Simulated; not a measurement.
What PBE and PBE0 cost for TiAl9

TiAl9 has 10 atoms, and is taken here with a charge of +1 and with spin multiplicity 1. A run at the PBE0-D4/def2-TZVP level (378 basis functions) finished in 58 s, on 4 threads of an Arm Neoverse V1.

Neighbour distances: Ti–Al 2.59 to 2.85 Å, Al–Al 2.54 to 2.97 Å. Single points, computed with an electronic-structure code. Settings: def2-TZVP (378 functions); no search from other starts. Each one ran with 4 threads of an Arm Neoverse V1.

Method     Energy (hartree)  HOMO–LUMO gap (eV)  Wall time  Notes
PBE-D4     −3029.88722       0.28                16 s       started from an earlier run
r²SCAN-D4  −3030.98709       0.39                40 s       started from an earlier run
PBE0-D4    −3030.03530       1.60                58 s

No ratio to PBE-D4 is drawn for r²SCAN-D4 or PBE0-D4, because of different settings or a start from an earlier run.

The PBE0-D4 run was launched with:
    dft run in.yaml --threads 4 --pin off --events-out ev --progress --plain --max-ram 6963MiB

Times are wall-clock times, each measured once on a host shared with other jobs, which makes it rough. The program was a development build of December 2026, and later builds may differ in speed. Results belong to these settings; their convergence is not shown here.
